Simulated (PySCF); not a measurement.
# Timings for CH5FGeS: PBE, B3LYP and more

CH5FGeS (SMILES C[S][GeH2][F]) has 9 atoms, and is taken here as neutral and with spin multiplicity 1. An NMR calculation at the B3LYP/pcSseg-2 level (248 basis functions) finished in 24 s in PySCF, on 1 thread of an Arm Neoverse V2. Every run below took under a minute.

Neighbour distances include: Ge–S 2.20 Å, Ge–F 1.75 Å, C–S 1.82 Å, Ge–H 1.53 to 1.54 Å. NMR calculations, computed with PySCF 2.14.0 (with in-house routines). Settings: pcSseg-2 (248 functions); density fitting. Each one ran with 1 thread of an Arm Neoverse V2.
- B97-D: 29 s; mean C shielding 160.7 ppm, mean H shielding 27.51 ppm, HOMO–LUMO gap 4.99 eV
- PBE: 29 s; mean C shielding 162.4 ppm, mean H shielding 27.28 ppm, HOMO–LUMO gap 4.94 eV
- B3LYP: 24 s; mean C shielding 162.5 ppm, mean H shielding 27.61 ppm, HOMO–LUMO gap 6.54 eV
- CAM-B3LYP: 36 s; mean C shielding 167.7 ppm, mean H shielding 27.63 ppm, HOMO–LUMO gap 9.31 eV
- PBE0: 25 s; mean C shielding 168.4 ppm, mean H shielding 27.51 ppm, HOMO–LUMO gap 7.06 eV

On like hardware and at like settings, B3LYP took about 0.82 times as long as PBE. A ratio under one can come from fewer iterations or a quieter host. No ratio to PBE is drawn for CAM-B3LYP or PBE0, because of possibly different loads on the hosts.

Each time is the wall time of a single run on a host shared with other jobs, which makes it rough. Results belong to these settings; their convergence is not shown here.
